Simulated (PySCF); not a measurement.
# How long does PBE0 take for C5H13PSi?

C5H13PSi (SMILES CC1CC[SiH](P)C1) has 20 atoms, and is taken here as neutral and with spin multiplicity 1. A TDDFT calculation at the PBE0/def2-SVPD level (252 basis functions) took 84 s in PySCF, on 1 thread of an Arm Neoverse N1.

Neighbour distances include: Si–P 2.25 Å, Si–C 1.91 Å, C–C 1.53 Å, P–H 1.38 Å. TDDFT calculations with polarisability, run with PySCF 2.14.0 (with in-house routines). Settings: def2-SVPD (252 functions); density fitting. Each run used 1 thread of an Arm Neoverse N1.
- PW91 (3 singlets and 5 triplets): 94 s; lowest singlet excitation 5.97 eV, HOMO–LUMO gap 5.75 eV
- PBE0 (6 singlets and 2 triplets): 84 s; lowest singlet excitation 6.51 eV, HOMO–LUMO gap 7.67 eV

No ratio is drawn from the two times, since the runs differ in settings.

Each time is the wall time of a single run on a shared host, where other jobs can slow it. The results hold for the settings shown, and need not be converged.
